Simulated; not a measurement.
# How long does MP2 take for C8H16N2O?

C8H16N2O has 27 atoms, and is taken here as neutral and with spin multiplicity 1. A run at the MP2/def2-SVP level (234 basis functions) needed 7.0 s, on 4 threads of an AMD EPYC 7R43 (Zen 3), building on an earlier run. Every run below took under a minute.

Neighbour distances include: C–O 1.46 Å, C–N 1.34 to 1.48 Å, C–C 1.49 to 1.53 Å, O–H 0.98 Å. Single points, run with an electronic-structure code. Settings: no search from other starts. Each one ran with 4 threads of an AMD EPYC 7R43 (Zen 3).

| Method | Basis | Energy (hartree) | Correlation energy (hartree) | HOMO–LUMO gap (eV) | Dipole (D) | Wall time | Notes |
| --- | --- | --- | --- | --- | --- | --- | --- |
| LDA | def2-TZVP (437 functions) | −494.98262 | – | 2.38 | – | 4.0 s | started from an earlier run |
| PBE-D4 | def2-TZVP (437 functions) | −498.71824 | – | 2.39 | 3.36 | 8.0 s | started from an earlier run; also forces |
| r²SCAN-D4 | def2-TZVP (437 functions) | −499.04073 | – | 2.62 | – | 11 s | started from an earlier run |
| HF | 6-31G (131 functions) | −495.67877 | – | 9.44 | – | 1.4 s |  |
| B3LYP-D4 | 6-31G (131 functions) | −499.02205 | – | 3.82 | – | 2.8 s |  |
| PBE0-D4 | def2-TZVP (437 functions) | −498.75516 | – | 4.06 | 3.59 | 21 s | started from an earlier run; also forces |
| r²SCANh-D4 | def2-TZVP (437 functions) | −499.01498 | – | 3.25 | – | 18 s | started from an earlier run |
| MP2 | def2-SVP (234 functions) | −497.20830 | −1.66680 | – | – | 7.0 s | 11 frozen orbitals; started from an earlier run |

With matching settings and hardware, B3LYP-D4/6-31G took about 1.9 times as long as HF/6-31G. No ratio to HF/6-31G is drawn for PBE0-D4/def2-TZVP, r²SCANh-D4/def2-TZVP or MP2/def2-SVP, since the runs differ in settings.

The MP2/def2-SVP run was launched with `dft run in.yaml --threads 4 --pin off --events-out ev --progress --plain --max-ram 6963MiB`.

Each time is the wall time of a single run on a shared host, where other jobs can slow it. The program was a development build of December 2026, and later builds may differ in speed. Results belong to these settings; their convergence is not shown here.
